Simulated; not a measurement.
# How long does CCSD(T) take for C4H4BFS?

C4H4BFS (SMILES Bc1ccsc1F) has 11 atoms, and is taken here as neutral and with spin multiplicity 1. A run at the CCSD(T)/def2-SVP level (122 basis functions) finished in 47 s, on 2 threads of an Intel Xeon at 2.5 GHz (Skylake/Cascade Lake). Every run below took under a minute.

Neighbour distances include: C–S 1.73 to 1.75 Å, C–F 1.32 Å, C–C 1.36 to 1.45 Å, B–C 1.53 Å. Single points, run with an electronic-structure code. Each one ran with 2 threads of an Intel Xeon at 2.5 GHz (Skylake/Cascade Lake).
- MP2 (def2-TZVPP, 284 functions; 11 frozen orbitals): 37 s; energy −676.67466 hartree, correlation energy −1.14327 hartree
- CCSD(T) (def2-SVP, 122 functions; 11 frozen orbitals): 47 s; energy −676.05988 hartree, correlation energy −0.99209 hartree

No cost ratio is given, since the runs differ in settings.

Another geometry was used too. Neighbour distances include: C–S 1.72 to 1.73 Å, C–F 1.33 Å, C–C 1.35 to 1.43 Å, B–C 1.53 Å. Single point, run with an electronic-structure code. Settings: def2-SVP (122 functions); no search from other starts. r²SCAN-D4 took 12 s on 2 threads of an Intel Xeon at 2.5 GHz (Skylake/Cascade Lake). Result: energy −677.16649 hartree, HOMO–LUMO gap 3.75 eV.

The CCSD(T)/def2-SVP run was launched with `dft run input.yaml --threads 2 --pin off --max-ram 5220MiB --events-out events.jsonl --progress --plain --runs-dir runs`.

Each time is the wall time of a single run on a host shared with other jobs, which makes it rough. The times of the program are those of a development build of December 2026. Unless noted, its times include a search for a lower state from other starts. Results belong to these settings; their convergence is not shown here.
